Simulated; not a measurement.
How long does CCSD(T) take for C3H10BN?

C3H10BN (SMILES CCCBN) has 15 atoms, and is taken here as neutral and with spin multiplicity 1. A run at the CCSD(T)/def2-TZVPP level (295 basis functions) took 10 min, on 4 threads of an Arm Neoverse V2.

Neighbour distances include: C–C 1.52 to 1.53 Å, B–N 1.39 Å, B–C 1.57 Å, N–H 1.01 Å. Single points, computed with an electronic-structure code. Hardware for each run: 4 threads of an Arm Neoverse V2.

Method     Basis                       Energy (hartree)  Correlation energy (hartree)  HOMO–LUMO gap (eV)  Dipole (D)  Wall time  Notes
PBE-D4     def2-TZVPP (295 functions)  −199.78582        –                             6.31                1.73        2.4 s      also forces
r²SCAN-D4  def2-TZVPP (295 functions)  −199.93982        –                             6.97                1.68        4.2 s      also forces
PBE0-D4    def2-TZVPP (295 functions)  −199.82210        –                             8.64                –           2.5 s
ωB97M-V    def2-TZVPP (295 functions)  −199.95252        –                             12.68               1.68        10 s       also forces
ωB97X-V    def2-TZVPP (295 functions)  −200.00958        –                             13.17               –           7.0 s
B2PLYP     def2-TZVPP (295 functions)  −199.87645        –                             –                   –           4.9 s      5 frozen orbitals
MP2        def2-QZVPP (585 functions)  −199.59917        −0.90335                      –                   –           25 s       5 frozen orbitals
CCSD(T)    def2-TZVPP (295 functions)  −199.62318        −0.93707                      –                   –           10 min     5 frozen orbitals

With matching settings and hardware, r²SCAN-D4/def2-TZVPP took about 1.8 times as long as PBE-D4/def2-TZVPP, and ωB97M-V/def2-TZVPP about 4.2 times. No ratio to PBE-D4/def2-TZVPP is drawn for the other higher levels, since the runs differ in settings.

The CCSD(T)/def2-TZVPP run was launched with:
    dft run in.yaml --threads 4 --pin off --events-out ev --progress --plain --max-ram 10444MiB

Each time is the wall time of a single run on a shared host, where other jobs can slow it. The times of the program are those of a development build of December 2026. Unless noted, its times include a search for a lower state from other starts. Results belong to these settings; their convergence is not shown here.
